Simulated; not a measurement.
Timings for Cd32PTe31: PBEsol and HSE06

The system is a supercell of composition Cd32PTe31 with a charge of −1 per cell. A run at the HSE06 level (64 atoms, 1×1×1 shifted k mesh) finished in 1.8 min, on one NVIDIA GB300 GPU and 8 threads of an Arm Neoverse V2.

Cell: 64 atoms, edges of 12.979 Å, angles of 90°, 34.16 Å³ per atom. Single point with forces, populations and analysis of states, computed with an electronic-structure code. Settings: plane waves to 420 eV with PAW; a 1×1×1 shifted k mesh; no spin polarisation; symmetry off. HSE06 took 1.8 min on one NVIDIA GB300 GPU and 8 threads of an Arm Neoverse V2. Result: gap 2.54 eV, largest force 0.032 eV/Å.

Starting cell: 64 atoms, edges of 12.979 Å, angles of 90°, 34.16 Å³ per atom. Its atoms' positions may differ from those above. Relaxation of the atoms, run with an electronic-structure code. Further output: populations. Settings: plane waves to 420 eV with PAW; a 1×1×1 shifted k mesh; no spin polarisation; symmetry off. PBEsol took 15 s on one NVIDIA GB300 GPU and 8 threads of an Arm Neoverse V2. Result: gap 1.65 eV.

The HSE06 run was launched with:
    dft run in.yaml --threads 8 --pin off --max-ram 118750MiB --runs-dir r --events-out ev --progress --plain --backend cuda --devices 0,

Each time is the wall time of a single run on a shared host, where other jobs can slow it. Other jobs may have used the GPU too. The program was a development build of December 2026, and later builds may differ in speed. Gaps lie between the cell's highest filled and lowest empty level on the k mesh. Results belong to these settings; their convergence is not shown here.
